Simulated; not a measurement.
# AlSiNH5: results and run times by method

AlSiNH5 has 8 atoms, and is taken here as neutral and with spin multiplicity 2. A geometry optimisation at the B3LYP-D4/6-31G* level (63 basis functions) finished in 2.1 min, on 1 thread of an Intel Xeon at 2.7 GHz. Every run below took under five minutes.

Neighbour distances at the start: Al–Si 2.48 Å, Al–N 1.79 Å, Si–H 1.48 to 1.49 Å, N–H 1.02 Å. Geometry optimisations, computed with an electronic-structure code. Settings: unrestricted.

| Method | Basis | Energy (hartree) | Dipole (D) | Wall time | Hardware |
| --- | --- | --- | --- | --- | --- |
| r²SCAN-D4 | def2-SVP (75 functions) | −589.37115 | 1.99 | 62 s | 2 threads, Intel Xeon at 2.7 GHz |
| B3LYP-D4 | 6-31G* (63 functions) | −589.68288 | 1.79 | 2.1 min | 1 thread, Intel Xeon at 2.7 GHz |

No ratio is drawn from the two times, since the runs differ in hardware and settings.

The B3LYP-D4/6-31G* run was launched with `dft run input.yaml --threads 1 --pin off --max-ram 2048MiB --backend cpu --events-out ev --progress --plain --runs-dir out`.

Each time is the wall time of a single run on a host shared with other jobs, which makes it rough. The times of the program are those of a development build of December 2026. Unless noted, its times include a search for a lower state from other starts. Results belong to these settings; their convergence is not shown here.
